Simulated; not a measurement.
# How long does HSE06 take for Ti25O48Cl4?

The system is a slab of composition Ti25O48Cl4. A run at the HSE06-D3(BJ) level (77 atoms, 3×2×1 k mesh) finished in 61 s, on one NVIDIA H100 GPU and 4 threads of an AMD EPYC 7R13 (Zen 3). Every run below took under five minutes.

Cell: 77 atoms, edges of 6.497, 8.877 and 27.775 Å, angles of 90°. Single points, computed with an electronic-structure code. Settings: a 3×2×1 k mesh; no spin polarisation. Each one ran with one NVIDIA H100 GPU and 4 threads of an AMD EPYC 7R13 (Zen 3).

| Method | Basis | Gap (eV) | Largest force (eV/Å) | Wall time | Notes |
| --- | --- | --- | --- | --- | --- |
| PBE | PAW, 420 eV | 1.66 | 3.722 | 19 s | also forces |
| r²SCAN | PAW, 500 eV | 1.93 | 3.922 | 13 s | also forces |
| HSE06-D3(BJ) | PAW, 420 eV | 2.97 | – | 61 s |  |

No ratio to PBE is drawn for r²SCAN or HSE06-D3(BJ), since the runs differ in settings. From PBE to HSE06-D3(BJ) the gap goes from 1.66 to 2.97 eV. The forces show that the atoms are well away from equilibrium.

Each time is the wall time of a single run on a host shared with other jobs, which makes it rough. Other jobs may have used the GPU too. The program was a development build of December 2026, and later builds may differ in speed. Gaps lie between the cell's highest filled and lowest empty level on the k mesh. Results belong to these settings; their convergence is not shown here.
